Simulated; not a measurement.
How long does B3LYP take for CH6BClOS?

CH6BClOS has 11 atoms, and is taken here as neutral and with spin multiplicity 1. A geometry optimisation at the B3LYP/def2-SVP level (108 basis functions) finished in 97 s, on 2 threads of an Intel Xeon Platinum 8259CL (Cascade Lake).

Neighbour distances at the start include: B–S 1.88 Å, B–O 1.35 Å, B–C 1.58 Å, Cl–H 1.34 Å. No bond of normal length joins CH5BOS and HCl, which come within 2.59 Å. Geometry optimisation, computed with an electronic-structure code. Settings: def2-SVP (108 functions). B3LYP took 97 s on 2 threads of an Intel Xeon Platinum 8259CL (Cascade Lake). Result: energy −999.94525 hartree, dipole 2.77 D.

Neighbour distances at the start include: B–S 1.88 Å, B–O 1.37 Å, B–C 1.58 Å, Cl–H 1.34 Å. No bond of normal length joins CH5BOS and HCl, which come within 2.55 Å. Geometry optimisation, computed with an electronic-structure code. Settings: 6-31G* (95 functions). PBE took 57 s on 2 threads of an Arm Neoverse V1. Result: energy −999.68285 hartree, dipole 4.58 D.

The B3LYP/def2-SVP run was launched with:
    dft run input.yaml --threads 2 --pin off --max-ram 3072MiB --backend cpu --events-out ev --progress --plain --runs-dir out

Times are wall-clock times, each measured once on a host shared with other jobs, which makes it rough. The times of the program are those of a development build of December 2026. Unless noted, its times include a search for a lower state from other starts. The results hold for the settings shown, and need not be converged.
